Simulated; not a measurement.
Timings for Ti3MoB4: PBE and r²SCAN

The system is a crystal of composition Ti3MoB4. A run at the r²SCAN level (8 atoms, 8×12×6 k mesh) finished in 3.6 min, on 2 threads of an Intel Xeon at 2.5 GHz (Skylake/Cascade Lake). Every run below took under five minutes.

Cell: 8 atoms, space group Pm, edges of 4.541, 3.050 and 6.028 Å, angles of 90°, 90.4° and 90°, 10.44 Å³ per atom. Single points with forces and stress, computed with an electronic-structure code. Settings: no spin polarisation.

Method  Basis        k mesh  Gap (eV)  Pressure (GPa)  Largest force (eV/Å)  Wall time  Hardware                                                 Notes
PBE     PAW, 420 eV  4×6×4   none      1.1             0.158                 9.2 s      1 thread, Arm Neoverse V2
r²SCAN  PAW, 500 eV  8×12×6  none      −0.5            0.056                 3.6 min    2 threads, Intel Xeon at 2.5 GHz (Skylake/Cascade Lake)  also Bader charges and fields on a grid

No ratio is drawn from the two times, since the runs differ in hardware and settings.

The r²SCAN run was launched with:
    dft run input.yaml --threads 2 --pin off --max-ram 4096MiB --backend cpu --events-out ev --progress --plain --runs-dir out

Each time is the wall time of a single run on a host shared with other jobs, which makes it rough. The program was a development build of December 2026, and later builds may differ in speed. The results hold for the settings shown, and need not be converged.
